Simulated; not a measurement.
The cost of calculations on Sr2TaNO3

The system is a crystal of composition Sr2TaNO3. A run at the HSE06 level (7 atoms, 6×6×6 k mesh) took 2.2 min, on 4 threads of an AMD EPYC 9R45 (Zen 5).

Cell: 7 atoms, space group Immm, edges of 6.943 Å, angles of 146.5°, 146.1° and 48.5°, 14.68 Å³ per atom. Single points with forces, stress and bands on a path, run with an electronic-structure code. Settings: no spin polarisation. Hardware for each run: 4 threads of an AMD EPYC 9R45 (Zen 5).

Method  Basis        k mesh    Gap (eV)  Pressure (GPa)  Largest force (eV/Å)  Wall time  Notes
PBE     PAW, 420 eV  10×10×10  0.71      3.2             0.249                 4.4 s
r²SCAN  PAW, 500 eV  10×10×10  1.07      0.0             0.004                 7.8 s
HSE06   PAW, 420 eV  6×6×6     1.84      −0.8            0.140                 2.2 min    also fields on a grid
PBE0    PAW, 420 eV  6×6×6     2.53      −0.8            0.134                 2.0 min

No ratio to PBE is drawn for r²SCAN, HSE06 or PBE0, since the runs differ in settings.

Starting cell: 7 atoms, space group Immm, edges of 6.975 Å, angles of 146.4°, 145.9° and 48.6°, 14.98 Å³ per atom. Relaxation of cell and atoms, computed with an electronic-structure code. Further output: fields on a grid. Settings: plane waves to 500 eV with PAW; an 8×8×8 k mesh; no spin polarisation. r²SCAN took 25 s on 4 threads of an AMD EPYC 9R45 (Zen 5). Result: relaxed volume 14.68 Å³/atom, gap 1.07 eV.

The HSE06 run was launched with:
    dft run input.yaml --threads 4 --pin off --max-ram 5529MiB --backend cpu --events-out ev --progress --plain --runs-dir out

Times are wall-clock times, each measured once on a host shared with other jobs, which makes it rough. The program was a development build of December 2026, and later builds may differ in speed. Gaps are read on the k mesh, which can miss the band edges. Results belong to these settings; their convergence is not shown here.
